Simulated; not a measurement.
# The cost of calculations on Al16NO22

The system is a supercell of composition Al16NO22. A run at the HSE06 level (39 atoms, 1×1×1 shifted k mesh) finished in 51 s, on 8 threads of an Arm Neoverse V1, building on an earlier run.

Cell: 39 atoms, edges of 5.181, 10.361 and 10.361 Å, angles of 55.3°, 8.98 Å³ per atom. Single points with forces, computed with an electronic-structure code. Settings: a 1×1×1 shifted k mesh; spin-polarised; total moment held. Hardware for each run: 8 threads of an Arm Neoverse V1.

| Method | Basis | Gap (eV) | Largest force (eV/Å) | Net moment (μB) | Wall time | Notes |
| --- | --- | --- | --- | --- | --- | --- |
| PBE | PAW (an earlier set), 550 eV | 1.40 | 0.014 | 1.00 | 6.4 s |  |
| r²SCAN | PAW (an earlier set), 500 eV | 1.89 | 0.210 | 1.00 | 9.9 s |  |
| HSE06 | PAW (an earlier set), 420 eV | 2.47 | 0.318 | 1.00 | 51 s | started from an earlier run; also populations, field gradients and analysis of states |

No ratio to PBE is drawn for r²SCAN or HSE06, since the runs differ in settings. At one k point in this cell, the results of HSE06 may be off.

The HSE06 run was launched with `dft run input.yaml --threads 8 --pin off --max-ram 18841MiB --backend cpu --events-out ev --progress --plain --runs-dir out`.

Each time is the wall time of a single run on a host shared with other jobs, which makes it rough. The times of the program are those of a development build of December 2026. With spin, its times can include a search for a lower state. Gaps lie between the cell's highest filled and lowest empty level on the k mesh. The 1×1×1 mesh is coarse, and a denser one would cost more. The results hold for the settings shown, and need not be converged.
